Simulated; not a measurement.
# The cost of calculations on Al16O24Cl

The system is a supercell of composition Al16O24Cl with a charge of +1 per cell. A run at the HSE06 level (41 atoms, 1×1×1 shifted k mesh) finished in 7.5 s, on one NVIDIA H100 GPU and 2 threads of an AMD EPYC 7R13 (Zen 3), building on an earlier run. Every run below took under ten seconds.

Cell: 41 atoms, edges of 5.181, 10.361 and 10.361 Å, angles of 55.3°, 8.54 Å³ per atom. Single points with forces, run with an electronic-structure code. Settings: a 1×1×1 shifted k mesh; no spin polarisation. Hardware for each run: one NVIDIA H100 GPU and 2 threads of an AMD EPYC 7R13 (Zen 3).

| Method | Basis | Gap (eV) | Largest force (eV/Å) | Wall time | Notes |
| --- | --- | --- | --- | --- | --- |
| PBE | PAW (an earlier set), 550 eV | 4.06 | 0.017 | 2.1 s |  |
| r²SCAN | PAW (an earlier set), 500 eV | 4.50 | 0.435 | 2.6 s |  |
| HSE06 | PAW (an earlier set), 420 eV | 5.79 | 0.875 | 7.5 s | started from an earlier run; also populations and analysis of states |

No ratio to PBE is drawn for r²SCAN or HSE06, since the runs differ in settings.

Each time is the wall time of a single run on a shared host, where other jobs can slow it. Other jobs may have used the GPU too. The times of the program are those of a development build of December 2026. Gaps lie between the cell's highest filled and lowest empty level on the k mesh. The 1×1×1 mesh is coarse, and a denser one would cost more. Results belong to these settings; their convergence is not shown here.
